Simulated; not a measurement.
# How long does MP2 take for C7H18Ge?

C7H18Ge has 26 atoms, and is taken here as neutral and with spin multiplicity 1. A run at the MP2/def2-TZVP level (373 basis functions) needed 17 s, on 4 threads of an Arm Neoverse V2, building on an earlier run. Every run below took under a minute.

Neighbour distances: Ge–C 1.97 to 2.01 Å, C–C 1.54 Å, C–H 1.11 Å. Single points, computed with an electronic-structure code. Settings: no search from other starts. Hardware for each run: 4 threads of an Arm Neoverse V2.

| Method | Basis | Energy (hartree) | Correlation energy (hartree) | HOMO–LUMO gap (eV) | Dipole (D) | Wall time | Notes |
| --- | --- | --- | --- | --- | --- | --- | --- |
| PBE-D4 | def2-TZVP (373 functions) | −2354.01020 | – | 5.89 | 0.06 | 9.0 s | started from an earlier run; also forces |
| r²SCAN-D4 | def2-TZVP (373 functions) | −2354.53147 | – | 6.73 | – | 14 s | started from an earlier run |
| HF | 6-31G (126 functions) | −2350.49428 | – | 14.67 | – | 1.7 s |  |
| CAM-B3LYP-D4 | def2-TZVP (373 functions) | −2354.67932 | – | 9.88 | – | 16 s | started from an earlier run |
| PBE0-D4 | def2-TZVP (373 functions) | −2354.12072 | – | 7.81 | – | 14 s | started from an earlier run |
| ωB97M-V | def2-TZVP (373 functions) | −2354.41857 | – | 11.33 | – | 34 s | started from an earlier run |
| MP2 | def2-TZVP (373 functions) | −2352.51074 | −1.47614 | – | – | 17 s | 16 frozen orbitals; started from an earlier run |

No ratio to PBE-D4/def2-TZVP is drawn for the higher levels, since the runs differ in settings.

The MP2/def2-TZVP run was launched with `dft run in.yaml --threads 4 --pin off --events-out ev --progress --plain --max-ram 6963MiB`.

Times are wall-clock times, each measured once on a shared host, where other jobs can slow it. The times of the program are those of a development build of December 2026. The results hold for the settings shown, and need not be converged.
